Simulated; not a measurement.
# C3H9GeNSi: results and run times by method

C3H9GeNSi (SMILES C[SiH2][CH]([GeH3])C#N) has 15 atoms, and is taken here as neutral and with spin multiplicity 1. A run at the CCSD(T)/def2-SVP level (151 basis functions) finished in 1.8 min, on 2 threads of an Intel Xeon at 2.5 GHz (Skylake/Cascade Lake). Every run below took under five minutes.

Neighbour distances include: Ge–C 2.00 Å, Si–C 1.88 to 1.92 Å, C–N 1.16 Å, C–C 1.45 Å. Single points, run with an electronic-structure code. Each one ran with 2 threads of an Intel Xeon at 2.5 GHz (Skylake/Cascade Lake).

| Method | Basis | Energy (hartree) | Correlation energy (hartree) | Wall time | Notes |
| --- | --- | --- | --- | --- | --- |
| MP2 | def2-TZVPP (340 functions) | −2538.74719 | −1.07725 | 49 s | 18 frozen orbitals |
| CCSD(T) | def2-SVP (151 functions) | −2538.09656 | −0.98922 | 1.8 min | 18 frozen orbitals |

No ratio is drawn from the two times, since the runs differ in settings.

Another geometry was used too. Neighbour distances include: Ge–C 1.99 Å, Si–C 1.90 to 1.92 Å, C–N 1.15 Å, C–C 1.42 Å. Single point, computed with an electronic-structure code. Settings: def2-SVP (151 functions); no search from other starts. r²SCAN-D4 took 5.7 s on 2 threads of an Intel Xeon at 2.5 GHz (Skylake/Cascade Lake). Result: energy −2540.34890 hartree, HOMO–LUMO gap 7.09 eV.

The CCSD(T)/def2-SVP run was launched with `dft run input.yaml --threads 2 --pin off --max-ram 5220MiB --events-out events.jsonl --progress --plain --runs-dir runs`.

Times are wall-clock times, each measured once on a shared host, where other jobs can slow it. The program was a development build of December 2026, and later builds may differ in speed. Unless noted, its times include a search for a lower state from other starts. The results hold for the settings shown, and need not be converged.
